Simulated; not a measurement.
# C2H8AlNS at 2 levels of theory: results, times and hardware

C2H8AlNS has 13 atoms, and is taken here as neutral and with spin multiplicity 1. A run at the r²SCAN-D4/def2-SVP level (118 basis functions) finished in 1.4 s, on 2 threads of an Intel Xeon 6975P-C (Granite Rapids).

Neighbour distances include: C–S 1.81 Å, Al–N 2.02 Å, Al–C 1.98 to 2.02 Å, C–N 1.54 Å. Single points, run with an electronic-structure code. Each run used 2 threads of an Intel Xeon 6975P-C (Granite Rapids).

| Method | Basis | Energy (hartree) | HOMO–LUMO gap (eV) | Wall time | Notes |
| --- | --- | --- | --- | --- | --- |
| r²SCAN-D4 | def2-SVP (118 functions) | −775.96040 | 5.43 | 1.4 s | no search from other starts |
| HF | STO-3G (41 functions) | −765.40778 | – | 0.16 s |  |

No cost ratio is given, since the runs differ in settings.

The r²SCAN-D4/def2-SVP run was launched with `dft run input.yaml --threads 2 --pin off --max-ram 5220MiB --events-out events.jsonl --progress --plain --runs-dir runs`.

Each time is the wall time of a single run on a shared host, where other jobs can slow it. The times of the program are those of a development build of December 2026. Unless noted, its times include a search for a lower state from other starts. The results hold for the settings shown, and need not be converged.
